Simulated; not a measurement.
# How long does CCSD(T) take for W2F4?

W2F4 has 6 atoms, and is taken here as neutral and with spin multiplicity 3, which need not be its ground state. A run at the CCSD(T)/def2-SVP level (120 basis functions) needed 9.5 s, on one NVIDIA H100 GPU and 2 threads of an AMD EPYC 7R13 (Zen 3), building on an earlier run.

Neighbour distances: W–W 2.33 Å, W–F 1.88 Å. Single points, run with an electronic-structure code. Settings: unrestricted; no search from other starts; core potential; started from an earlier run.

| Method | Basis | Energy (hartree) | Correlation energy (hartree) | Wall time | Hardware | Notes |
| --- | --- | --- | --- | --- | --- | --- |
| PBE-D4 | def2-TZVP (204 functions) | −533.62962 | – | 6.5 s | 2 threads, AMD EPYC 7R13 (Zen 3) |  |
| r²SCAN-D4 | def2-TZVP (204 functions) | −533.82061 | – | 14 s | 2 threads, AMD EPYC 7R13 (Zen 3) |  |
| PBE0-D4 | def2-TZVP (204 functions) | −533.49053 | – | 12 s | 2 threads, AMD EPYC 7R13 (Zen 3) |  |
| r²SCANh-D4 | def2-TZVP (204 functions) | −533.74026 | – | 16 s | 2 threads, AMD EPYC 7R13 (Zen 3) |  |
| B2PLYP | def2-TZVP (204 functions) | −533.41092 | – | 20 s | 2 threads, AMD EPYC 7R13 (Zen 3) | 4 frozen orbitals |
| MP2 | def2-TZVP (204 functions) | −532.59448 | −1.75755 | 14 s | 2 threads, AMD EPYC 7R13 (Zen 3) | 4 frozen orbitals |
| CCSD(T) | def2-SVP (120 functions) | −531.68605 | −1.39346 | 9.5 s | 1 × NVIDIA H100 + 2 threads, AMD EPYC 7R13 (Zen 3) | 4 frozen orbitals |

No ratio to PBE-D4/def2-TZVP is drawn for the higher levels, because of different hardware or settings or a start from an earlier run.

The CCSD(T)/def2-SVP run was launched with `dft run in.yaml --threads 2 --pin off --events-out ev --progress --plain --max-ram 32768MiB --backend cuda --devices 0, --max-vram 18GiB`.

Times are wall-clock times, each measured once on a shared host, where other jobs can slow it. Other jobs may have used the GPU too. The times of the program are those of a development build of December 2026. The results hold for the settings shown, and need not be converged.
